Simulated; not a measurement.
# The cost of calculations on C2H4O2S

C2H4O2S has 9 atoms, and is taken here with a charge of −1 and with spin multiplicity 2. A run at the CAM-B3LYP-D4/def2-SVP level (94 basis functions) took 9.5 s, on 2 threads of an Arm Neoverse V2. Every run below took under a minute.

Neighbour distances: C–S 1.81 Å, C–O 1.41 to 1.42 Å, S–H 1.34 Å, C–H 1.10 Å. Single points, computed with an electronic-structure code. Settings: restricted open-shell. Hardware for each run: 2 threads of an Arm Neoverse V2.

| Method | Basis | Energy (hartree) | Wall time |
| --- | --- | --- | --- |
| BLYP-D3(BJ)-ATM | def2-TZVPD (236 functions) | −627.23353 | 46 s |
| CAM-B3LYP-D4 | def2-SVP (94 functions) | −626.72648 | 9.5 s |

No ratio is drawn from the two times, since the runs differ in settings.

The CAM-B3LYP-D4/def2-SVP run was launched with `dft run in.yaml --threads 2 --pin off --events-out ev --progress --plain --max-ram 4352MiB`.

Each time is the wall time of a single run on a host shared with other jobs, which makes it rough. The times of the program are those of a development build of December 2026. Unless noted, its times include a search for a lower state from other starts. The results hold for the settings shown, and need not be converged.
